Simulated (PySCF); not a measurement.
# C6H7F3O at 2 levels of theory: results, times and hardware

C6H7F3O (SMILES FC(F)(F)C1C=COCC1) has 17 atoms, and is taken here as neutral and with spin multiplicity 1. An NMR calculation at the PBE0/pcSseg-1 level (205 basis functions) finished in 28 s in PySCF, on 1 thread of an Intel Xeon 6975P-C (Granite Rapids). Every run below took under a minute.

Neighbour distances: C–F 1.34 Å, C–O 1.34 to 1.42 Å, C–C 1.34 to 1.53 Å, C–H 1.09 to 1.11 Å. TDDFT calculation with polarisability, computed with PySCF 2.14.0 (with in-house routines). Settings: def2-SVPD (268 functions); density fitting; continuum solvent, tetrahydrofuran. ωB97X-D (6 singlets) took 48 s on 1 thread of an Intel Xeon 6975P-C (Granite Rapids). Result: lowest singlet excitation 6.50 eV, HOMO–LUMO gap 10.71 eV.

The geometry is the same as above. NMR calculation, computed with PySCF 2.14.0 (with in-house routines). Settings: pcSseg-1 (205 functions); density fitting; continuum solvent, tetrahydrofuran. PBE0 took 28 s on 1 thread of an Intel Xeon 6975P-C (Granite Rapids). Result: mean C shielding 99.1 ppm, mean H shielding 27.51 ppm, HOMO–LUMO gap 7.20 eV.

Each time is the wall time of a single run on a shared host, where other jobs can slow it. The results hold for the settings shown, and need not be converged.
